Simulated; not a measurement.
# What r²SCAN and PBE0 cost for C4H7FO3S

C4H7FO3S (SMILES CC1OS(=O)OC1(C)F) has 16 atoms, and is taken here as neutral and with spin multiplicity 3, which need not be its ground state. A run at the PBE0/def2-SVPD level (255 basis functions) took 22 s, on 4 threads of an Arm Neoverse V1. Every run below took under a minute.

Neighbour distances include: S–O 1.48 to 1.75 Å, C–F 1.40 Å, C–O 1.40 to 1.44 Å, C–C 1.51 to 1.55 Å. Single point, computed with an electronic-structure code. Settings: def2-SVPD (255 functions); unrestricted. PBE0 took 22 s on 4 threads of an Arm Neoverse V1. Result: energy −879.04418 hartree.

Another geometry was used too. Neighbour distances include: S–O 1.43 to 1.70 Å, C–F 1.40 Å, C–O 1.37 to 1.41 Å, C–C 1.52 to 1.55 Å. Single point, run with an electronic-structure code. Settings: def2-SVP (165 functions); unrestricted; no search from other starts. r²SCAN-D4 took 5.7 s on 4 threads of an Arm Neoverse V1. Result: energy −879.37535 hartree.

The PBE0/def2-SVPD run was launched with `dft run input.yaml --threads 4 --pin off --max-ram 7830MiB --events-out events.jsonl --progress --plain --runs-dir runs`.

Each time is the wall time of a single run on a shared host, where other jobs can slow it. The times of the program are those of a development build of December 2026. Unless noted, its times include a search for a lower state from other starts. Results belong to these settings; their convergence is not shown here.
